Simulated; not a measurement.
# GaSiH3BrCl: results and run times by method

GaSiH3BrCl (SMILES Cl[SiH2][GaH][Br]) has 7 atoms, and is taken here as neutral and with spin multiplicity 1. A run at the CCSD(T)/def2-SVP level (115 basis functions) took 10 s, on 2 threads of an Intel Xeon Platinum 8375C (Ice Lake). Every run below took under a minute.

Neighbour distances include: Ga–Br 2.31 Å, Ga–Si 2.40 Å, Si–Cl 2.08 Å, Ga–H 1.56 Å. Single points, computed with an electronic-structure code. Each run used 2 threads of an Intel Xeon Platinum 8375C (Ice Lake).
- PBE0 (def2-TZVPD, 227 functions; also forces): 11 s; energy −5249.80915 hartree, HOMO–LUMO gap 5.36 eV, dipole 0.59 D
- MP2 (def2-TZVPP, 222 functions; 28 frozen orbitals): 5.7 s; energy −5246.78503 hartree, correlation energy −0.80434 hartree
- CCSD(T) (def2-SVP, 115 functions; 28 frozen orbitals): 10 s; energy −5245.86380 hartree, correlation energy −0.71089 hartree

No ratio to PBE0/def2-TZVPD is drawn for MP2/def2-TZVPP or CCSD(T)/def2-SVP, since the runs differ in settings.

The CCSD(T)/def2-SVP run was launched with `dft run input.yaml --threads 2 --pin off --max-ram 4350MiB --events-out events.jsonl --progress --plain --runs-dir runs`.

Each time is the wall time of a single run on a host shared with other jobs, which makes it rough. The times of the program are those of a development build of December 2026. Unless noted, its times include a search for a lower state from other starts. Results belong to these settings; their convergence is not shown here.
